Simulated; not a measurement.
# How long does HSE06 take for PdTe2?

The system is a crystal of composition PdTe2. A run at the HSE06 level (6 atoms, 6×6×2 k mesh) needed 57 s, on 4 threads of an Arm Neoverse V2. Every run below took under a minute.

Cell: 6 atoms, space group P6_3/mmc, edges of 3.905, 3.905 and 11.958 Å, angles of 90°, 90° and 120°, 26.32 Å³ per atom. Single points with forces and stress, run with an electronic-structure code. Settings: plane waves to 420 eV with PAW; a 6×6×2 k mesh; no spin polarisation. Each one ran with 4 threads of an Arm Neoverse V2.

| Method | Gap (eV) | Pressure (GPa) | Largest force (eV/Å) | Wall time | Notes |
| --- | --- | --- | --- | --- | --- |
| PBEsol | none | −1.4 | 0.078 | 2.3 s | also fields on a grid |
| HSE06 | none | −0.5 | 0.246 | 57 s |  |

No cost ratio is given, since the runs differ in settings.

The HSE06 run was launched with `dft run input.yaml --threads 4 --pin off --max-ram 4608MiB --backend cpu --events-out ev --progress --plain --runs-dir out`.

Each time is the wall time of a single run on a shared host, where other jobs can slow it. The program was a development build of December 2026, and later builds may differ in speed. Results belong to these settings; their convergence is not shown here.
